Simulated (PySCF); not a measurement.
# C3H11FOSi2: results and run times by method

C3H11FOSi2 (SMILES CO[SiH](F)CC[SiH3]) has 18 atoms, and is taken here as neutral and with spin multiplicity 1. An NMR calculation at the PBE0/pcSseg-1 level (188 basis functions) took 49 s in PySCF, on 1 thread of an Arm Neoverse N1.

Neighbour distances include: Si–F 1.63 Å, Si–O 1.65 Å, Si–C 1.86 to 1.90 Å, C–O 1.40 Å. NMR calculations, computed with PySCF 2.14.0 (with in-house routines). Settings: pcSseg-1 (188 functions); density fitting. Each run used 1 thread of an Arm Neoverse N1.
- KT2: 63 s; mean C shielding 160.0 ppm, mean H shielding 28.27 ppm, HOMO–LUMO gap 6.64 eV
- PBE0 (also field gradients): 49 s; mean C shielding 163.0 ppm, mean H shielding 28.46 ppm, HOMO–LUMO gap 9.02 eV

No ratio is drawn from the two times, since the runs differ in settings.

Each time is the wall time of a single run on a host shared with other jobs, which makes it rough. The results hold for the settings shown, and need not be converged.
